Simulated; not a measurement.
# Timings for Ca3In: PBE, HSE06 and more

The system is a crystal of composition Ca3In. A run at the HSE06 level (4 atoms, 6×6×6 k mesh) finished in 8.0 min, on 2 threads of an Arm Neoverse V2. Every run below took under ten minutes.

Cell: 4 atoms, space group Fm-3m, edges of 5.708 Å, angles of 60°, 32.87 Å³ per atom. Single points with forces, stress and fields on a grid, run with an electronic-structure code. Settings: no spin polarisation.
- PBE (plane waves to 420 eV with PAW; 6×6×6 mesh): 2.2 s on 2 threads of an Arm Neoverse V1; no gap, pressure −0.1 GPa
- r²SCAN (plane waves to 500 eV with PAW; 7×7×7 mesh; also bands on a path, DOS, Bader charges, populations and field gradients): 67 s on 1 thread of an AMD EPYC 7R43 (Zen 3); no gap, pressure −0.4 GPa
- HSE06 (plane waves to 420 eV with PAW; 6×6×6 mesh; also bands on a path, DOS and populations): 8.0 min on 2 threads of an Arm Neoverse V2; no gap, pressure 0.2 GPa
- PBE0 (plane waves to 420 eV with PAW; 6×6×6 mesh; also DOS and populations): 89 s on 2 threads of an Arm Neoverse V2; no gap, pressure 0.0 GPa

No ratio to PBE is drawn for r²SCAN, HSE06 or PBE0, since the runs differ in hardware and settings.

The HSE06 run was launched with `dft run input.yaml --threads 2 --pin off --max-ram 5120MiB --backend cpu --events-out ev --progress --plain --runs-dir out`.

Each time is the wall time of a single run on a host shared with other jobs, which makes it rough. The program was a development build of December 2026, and later builds may differ in speed. Results belong to these settings; their convergence is not shown here.
